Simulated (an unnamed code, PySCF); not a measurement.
# C4H8ClF at 5 levels of theory: results, times and hardware

C4H8ClF (SMILES CCC(C)(F)Cl) has 14 atoms, and is taken here as neutral and with spin multiplicity 1. A run at the CCSD(T)/def2-SVP level (128 basis functions) needed 24 s in the unnamed code, on 2 threads of an Intel Xeon at 2.7 GHz.

Neighbour distances: C–Cl 1.80 Å, C–F 1.37 Å, C–C 1.52 Å, C–H 1.09 Å. NMR calculations, computed with PySCF 2.14.0 (with in-house routines). Settings: density fitting. Each run used 1 thread of an Arm Neoverse V1.

| Method | Basis | Mean C shielding (ppm) | Mean H shielding (ppm) | HOMO–LUMO gap (eV) | Notes |
| --- | --- | --- | --- | --- | --- |
| revPBE | aug-cc-pVDZ (214 functions) | 141.8 | 30.09 | 6.44 |  |
| PBE0 | pcSseg-1 (149 functions) | 134.6 | 30.04 | 9.46 | also field gradients and fields on a grid |

Another geometry was used too. Neighbour distances: C–Cl 1.84 Å, C–F 1.38 Å, C–C 1.52 to 1.53 Å, C–H 1.11 Å. Single points, computed with the unnamed code. Each one ran with 2 threads of an Intel Xeon at 2.7 GHz.

| Method | Basis | Energy (hartree) | Correlation energy (hartree) | Wall time | Notes |
| --- | --- | --- | --- | --- | --- |
| MP2 | def2-TZVPP (309 functions) | −716.32738 | −1.13857 | 13 s | 10 frozen orbitals |
| CCSD(T) | def2-SVP (128 functions) | −715.71980 | −0.98405 | 24 s | 10 frozen orbitals |

No cost ratio is given, since the runs differ in settings.

Neighbour distances: C–Cl 1.80 Å, C–F 1.37 Å, C–C 1.52 Å, C–H 1.09 Å. Single point, computed with the unnamed code. Settings: def2-SVP (128 functions); no search from other starts. r²SCAN-D4 took 2.1 s on 2 threads of an Intel Xeon at 2.7 GHz. Result: energy −716.79207 hartree.

The CCSD(T)/def2-SVP run was launched with `dft run input.yaml --threads 2 --pin off --max-ram 4350MiB --events-out events.jsonl --progress --plain --runs-dir runs`.

Each time is the wall time of a single run on a shared host, where other jobs can slow it. The times of the unnamed code are those of a development build of December 2026. Unless noted, its times include a search for a lower state from other starts. The results hold for the settings shown, and need not be converged.
